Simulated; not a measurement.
# The cost of calculations on MgCl2

MgCl2 has 3 atoms, and is taken here with a charge of −1 and with spin multiplicity 4, which need not be its ground state. A run at the CCSD(T)/def2-TZVPPD level (137 basis functions) needed 11 s, on 4 threads of an Arm Neoverse V1, building on an earlier run. Every run below took under a minute.

Neighbour distances: Mg–Cl 2.51 Å. Single points, run with an electronic-structure code. Settings: unrestricted; no search from other starts. Each one ran with 4 threads of an Arm Neoverse V1.

| Method | Basis | Energy (hartree) | Correlation energy (hartree) | Wall time | Notes |
| --- | --- | --- | --- | --- | --- |
| BLYP-D4 | def2-TZVPD (127 functions) | −1120.53161 | – | 1.7 s | started from an earlier run |
| PBE-D4 | def2-TZVPD (127 functions) | −1120.03231 | – | 1.4 s | started from an earlier run |
| B97M-V | def2-TZVPD (127 functions) | −1120.22994 | – | 7.5 s | started from an earlier run |
| r²SCAN-D4 | def2-TZVPD (127 functions) | −1120.44319 | – | 3.7 s | started from an earlier run |
| HF | STO-3G (27 functions) | −1105.89950 | – | 0.10 s |  |
| B3LYP-D4 | def2-TZVPD (127 functions) | −1120.57863 | – | 2.3 s | started from an earlier run |
| HSE06-D4 | def2-TZVPD (127 functions) | −1120.09801 | – | 1.9 s | started from an earlier run |
| ωB97M-V | def2-TZVPD (127 functions) | −1120.44749 | – | 15 s | started from an earlier run |
| MP2 | def2-TZVPD (127 functions) | −1119.21086 | −0.55576 | 1.2 s | 11 frozen orbitals; started from an earlier run |
| RPA@PBE | def2-TZVPD (127 functions) | −1119.54781 | −0.92831 | 2.0 s | 11 frozen orbitals; started from an earlier run |
| CCSD(T) | def2-TZVPPD (137 functions) | −1119.27975 | −0.62458 | 11 s | 11 frozen orbitals; started from an earlier run |

No ratio to PBE-D4/def2-TZVPD is drawn for the higher levels, because of different settings or a start from an earlier run. The highest filled level lies above zero in at least one run, where the extra charge is then held only by the finite basis.

The CCSD(T)/def2-TZVPPD run was launched with `dft run in.yaml --threads 4 --pin off --events-out ev --progress --plain --max-ram 3916MiB`.

Times are wall-clock times, each measured once on a shared host, where other jobs can slow it. The times of the program are those of a development build of December 2026. The results hold for the settings shown, and need not be converged.
